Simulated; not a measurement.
# GdCl3: results and run times by method

GdCl3 has 4 atoms, and is taken here as neutral and with spin multiplicity 8, which need not be its ground state. A run at the CCSD(T)/def2-SVP level (132 basis functions) finished in 1.9 min, on 4 threads of an Arm Neoverse V1, building on an earlier run. Every run below took under five minutes.

Neighbour distances: Gd–Cl 2.45 Å. Single points, run with an electronic-structure code. Settings: unrestricted; no search from other starts; core potential; started from an earlier run. Hardware for each run: 4 threads of an Arm Neoverse V1.

| Method | Basis | Energy (hartree) | Correlation energy (hartree) | Dipole (D) | Wall time | Notes |
| --- | --- | --- | --- | --- | --- | --- |
| BLYP-D4 | def2-TZVP (204 functions) | −2146.44128 | – | – | 6.0 s |  |
| PBE-D4 | def2-TZVP (204 functions) | −2145.96837 | – | 3.83 | 6.0 s | also forces |
| B97M-V | def2-TZVP (204 functions) | −2145.64844 | – | – | 21 s |  |
| r²SCAN-D4 | def2-TZVP (204 functions) | −2146.32348 | – | – | 14 s |  |
| BHLYP-D4 | def2-TZVP (204 functions) | −2146.19818 | – | – | 9.0 s |  |
| LC-ωPBE | def2-TZVP (204 functions) | −2146.15756 | – | – | 7.0 s |  |
| ωB97X-V | def2-TZVP (204 functions) | −2146.19860 | – | – | 23 s |  |
| MP2 | def2-TZVP (204 functions) | −2143.76110 | −1.48998 | – | 6.0 s | 19 frozen orbitals |
| RPA@PBE | def2-TZVP (204 functions) | −2144.29951 | −2.14962 | – | 11 s | 19 frozen orbitals |
| CCSD(T) | def2-SVP (132 functions) | −2143.04344 | −1.25734 | – | 1.9 min | 19 frozen orbitals |

No ratio to PBE-D4/def2-TZVP is drawn for the higher levels, since the runs differ in settings.

The CCSD(T)/def2-SVP run was launched with `dft run in.yaml --threads 4 --pin off --events-out ev --progress --plain --max-ram 8704MiB`.

Each time is the wall time of a single run on a shared host, where other jobs can slow it. The times of the program are those of a development build of December 2026. The results hold for the settings shown, and need not be converged.
